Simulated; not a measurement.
# CH5N2: results and run times by method

CH5N2 (SMILES N=C[NH3+]) has 8 atoms, and is taken here with a charge of +1 and with spin multiplicity 1. A geometry optimisation at the r²SCAN-D4/def2-SVP level (67 basis functions) finished in 56 s, on 1 thread of an Arm Neoverse V1.

Neighbour distances at the start: C–N 1.21 to 1.57 Å, N–H 1.01 to 1.03 Å, C–H 1.08 Å. Geometry optimisations, run with an electronic-structure code.
- PBE (6-31G*, 55 functions; unrestricted): 56 s on 1 thread of an Intel Xeon Platinum 8259CL (Cascade Lake); energy −150.13378 hartree
- r²SCAN-D4 (def2-SVP, 67 functions): 56 s on 1 thread of an Arm Neoverse V1; energy −150.12049 hartree

No cost ratio is given, since the runs differ in hardware and settings.

The r²SCAN-D4/def2-SVP run was launched with `dft run input.yaml --threads 1 --pin off --max-ram 2048MiB --backend cpu --events-out ev --progress --plain --runs-dir out`.

Times are wall-clock times, each measured once on a host shared with other jobs, which makes it rough. The program was a development build of December 2026, and later builds may differ in speed. Unless noted, its times include a search for a lower state from other starts. Results belong to these settings; their convergence is not shown here.
